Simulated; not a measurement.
# Timings for CHGaInP: MP2 and CCSD(T)

CHGaInP (SMILES [P]1=[C]2[In+][GaH-]12) has 5 atoms, and is taken here as neutral and with spin multiplicity 1. A run at the CCSD(T)/def2-SVP level (95 basis functions) finished in 18 s, on 1 thread of an AMD EPYC 7R43 (Zen 3).

Neighbour distances include: In–Ga 3.17 Å, In–C 2.33 Å, Ga–P 2.79 Å, Ga–C 2.25 Å. Single points, run with an electronic-structure code. Settings: core potential. Each one ran with 1 thread of an AMD EPYC 7R43 (Zen 3).

| Method | Basis | Energy (hartree) | Correlation energy (hartree) | Wall time | Notes |
| --- | --- | --- | --- | --- | --- |
| MP2 | def2-TZVPP (185 functions) | −2492.41269 | −0.79790 | 14 s | 19 frozen orbitals |
| CCSD(T) | def2-SVP (95 functions) | −2491.76796 | −0.57031 | 18 s | 19 frozen orbitals |

No ratio is drawn from the two times, since the runs differ in settings.

The CCSD(T)/def2-SVP run was launched with `dft run input.yaml --threads 1 --pin off --max-ram 2610MiB --events-out events.jsonl --progress --plain --runs-dir runs`.

Each time is the wall time of a single run on a host shared with other jobs, which makes it rough. The times of the program are those of a development build of December 2026. Unless noted, its times include a search for a lower state from other starts. The results hold for the settings shown, and need not be converged.
